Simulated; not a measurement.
# Timings for Si2NF3: r²SCAN, MP2 and more

Si2NF3 (SMILES F[Si]N=[Si](F)F) has 6 atoms, and is taken here as neutral and with spin multiplicity 1. A run at the MP2/def2-TZVPP level (208 basis functions) took 6.0 s, on 2 threads of an Intel Xeon Platinum 8259CL (Cascade Lake). Every run below took under a minute.

Neighbour distances: Si–F 1.59 to 1.64 Å, Si–N 1.56 to 1.70 Å. Single points, run with an electronic-structure code. Each one ran with 2 threads of an Intel Xeon Platinum 8259CL (Cascade Lake).

| Method | Basis | Energy (hartree) | Correlation energy (hartree) | HOMO–LUMO gap (eV) | Dipole (D) | Wall time | Notes |
| --- | --- | --- | --- | --- | --- | --- | --- |
| PBE0 | def2-TZVPD (243 functions) | −933.02631 | – | 4.92 | 2.58 | 13 s | also forces |
| MP2 | def2-TZVPP (208 functions) | −932.13308 | −1.14462 | – | – | 6.0 s | 14 frozen orbitals |
| CCSD(T) | def2-SVP (92 functions) | −931.21682 | −0.91066 | – | – | 7.5 s | 14 frozen orbitals |

No ratio to PBE0/def2-TZVPD is drawn for MP2/def2-TZVPP or CCSD(T)/def2-SVP, since the runs differ in settings.

Another geometry was used too. Neighbour distances: Si–F 1.58 to 1.65 Å, Si–N 1.60 to 1.73 Å. Single point, run with an electronic-structure code. Settings: def2-SVP (92 functions); no search from other starts. r²SCAN-D4 took 2.0 s on 2 threads of an Intel Xeon Platinum 8259CL (Cascade Lake). Result: energy −932.74022 hartree, HOMO–LUMO gap 4.02 eV.

The MP2/def2-TZVPP run was launched with `dft run input.yaml --threads 2 --pin off --max-ram 4350MiB --events-out events.jsonl --progress --plain --runs-dir runs`.

Each time is the wall time of a single run on a shared host, where other jobs can slow it. The times of the program are those of a development build of December 2026. Unless noted, its times include a search for a lower state from other starts. Results belong to these settings; their convergence is not shown here.
